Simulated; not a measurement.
# C2H10BN: results and run times by method

C2H10BN has 14 atoms, and is taken here with a charge of −1 and with spin multiplicity 2. A run at the PBE0-D4/def2-TZVPD level (238 basis functions) took 18 s, on 4 threads of an Arm Neoverse V1, building on an earlier run. Every run below took under a minute.

Neighbour distances include: C–N 1.47 Å, B–N 1.63 Å, N–H 1.02 Å, C–H 1.10 Å. Single points, computed with an electronic-structure code. Settings: def2-TZVPD (238 functions); unrestricted; no search from other starts; started from an earlier run. Hardware for each run: 4 threads of an Arm Neoverse V1.

| Method | Energy (hartree) | Wall time |
| --- | --- | --- |
| PBE-D4 | −161.62965 | 18 s |
| r²SCAN-D4 | −161.74989 | 17 s |
| PBE0-D4 | −161.65639 | 18 s |

No ratio to PBE-D4 is drawn for r²SCAN-D4 or PBE0-D4, because of a start from an earlier run. The highest filled level lies above zero in at least one run, where the extra charge is then held only by the finite basis.

The PBE0-D4 run was launched with `dft run in.yaml --threads 4 --pin off --events-out ev --progress --plain --max-ram 3916MiB`.

Each time is the wall time of a single run on a host shared with other jobs, which makes it rough. The program was a development build of December 2026, and later builds may differ in speed. Results belong to these settings; their convergence is not shown here.
